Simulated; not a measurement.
# How long does CCSD(T) take for C3H6AlF?

C3H6AlF has 11 atoms, and is taken here as neutral and with spin multiplicity 1. A run at the CCSD(T)/def2-TZVPP level (250 basis functions) finished in 33 s, on 4 threads of an AMD EPYC 9R45 (Zen 5). Every run below took under a minute.

Neighbour distances include: Al–F 1.66 Å, Al–C 1.99 to 2.20 Å, C–C 1.36 to 1.46 Å, Al–H 1.57 Å. Single points, run with an electronic-structure code. Each one ran with 4 threads of an AMD EPYC 9R45 (Zen 5).

| Method | Basis | Energy (hartree) | Correlation energy (hartree) | HOMO–LUMO gap (eV) | Dipole (D) | Wall time | Notes |
| --- | --- | --- | --- | --- | --- | --- | --- |
| LDA | def2-TZVPP (250 functions) | −457.54818 | – | 4.26 | – | 0.50 s |  |
| revPBE-D4 | def2-TZVPP (250 functions) | −460.25041 | – | 4.32 | – | 0.75 s |  |
| B97M-V | def2-TZVPP (250 functions) | −460.26602 | – | 4.77 | – | 2.5 s |  |
| r²SCAN-D4 | def2-TZVPP (250 functions) | −460.21488 | – | 4.69 | 2.24 | 1.6 s | also forces |
| HSE06-D4 | def2-TZVPP (250 functions) | −459.98245 | – | 5.51 | – | 1.1 s |  |
| PBE0-D4 | def2-TZVPP (250 functions) | −460.00032 | – | 6.28 | – | 1.1 s |  |
| ωB97X-V | def2-TZVPP (250 functions) | −460.24251 | – | 10.65 | – | 2.6 s |  |
| PBE-QIDH | def2-TZVPP (250 functions) | −459.87769 | – | – | – | 1.9 s | 9 frozen orbitals |
| MP2 | def2-QZVPP (478 functions) | −459.51551 | −0.89648 | – | – | 7.0 s | 9 frozen orbitals |
| RPA@PBE | def2-TZVPP (250 functions) | −459.90572 | −1.35980 | – | – | 1.9 s | 9 frozen orbitals |
| CCSD(T) | def2-TZVPP (250 functions) | −459.50401 | −0.90257 | – | – | 33 s | 9 frozen orbitals |

On like hardware and at like settings, PBE-QIDH/def2-TZVPP took about 0.74 times as long as B97M-V/def2-TZVPP, RPA@PBE/def2-TZVPP about 0.78 times and CCSD(T)/def2-TZVPP about 13 times. A ratio under one can come from fewer iterations or a quieter host. No ratio to B97M-V/def2-TZVPP is drawn for MP2/def2-QZVPP, since the runs differ in settings.

The CCSD(T)/def2-TZVPP run was launched with `dft run in.yaml --threads 4 --pin off --events-out ev --progress --plain --max-ram 10444MiB`.

Times are wall-clock times, each measured once on a host shared with other jobs, which makes it rough. The program was a development build of December 2026, and later builds may differ in speed. Unless noted, its times include a search for a lower state from other starts. The results hold for the settings shown, and need not be converged.
